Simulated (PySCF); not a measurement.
# C3H7BClP: results and run times by method

C3H7BClP (SMILES C=C(Cl)CBP) has 13 atoms, and is taken here as neutral and with spin multiplicity 1. An NMR calculation at the B3LYP/pcSseg-1 level (151 basis functions) took 14 s in PySCF, on 1 thread of an Arm Neoverse V1.

Neighbour distances include: C–Cl 1.75 Å, B–P 1.88 Å, C–C 1.33 to 1.49 Å, B–C 1.57 Å. NMR calculations, computed with PySCF 2.14.0 (with in-house routines). Settings: pcSseg-1 (151 functions); density fitting. Each one ran with 1 thread of an Arm Neoverse V1.
- B97-D: 20 s; mean C shielding 76.2 ppm, mean H shielding 27.02 ppm, HOMO–LUMO gap 3.89 eV
- PBE: 21 s; mean C shielding 73.5 ppm, mean H shielding 26.64 ppm, HOMO–LUMO gap 3.75 eV
- B3LYP: 14 s; mean C shielding 71.6 ppm, mean H shielding 27.01 ppm, HOMO–LUMO gap 5.40 eV
- B97-2: 14 s; mean C shielding 79.3 ppm, mean H shielding 26.96 ppm, HOMO–LUMO gap 5.58 eV
- PBE0: 14 s; mean C shielding 77.5 ppm, mean H shielding 26.77 ppm, HOMO–LUMO gap 5.81 eV

On like hardware and at like settings, PBE0 took about 0.67 times as long as PBE. A ratio under one can come from fewer iterations or a quieter host.

Each time is the wall time of a single run on a host shared with other jobs, which makes it rough. The results hold for the settings shown, and need not be converged.
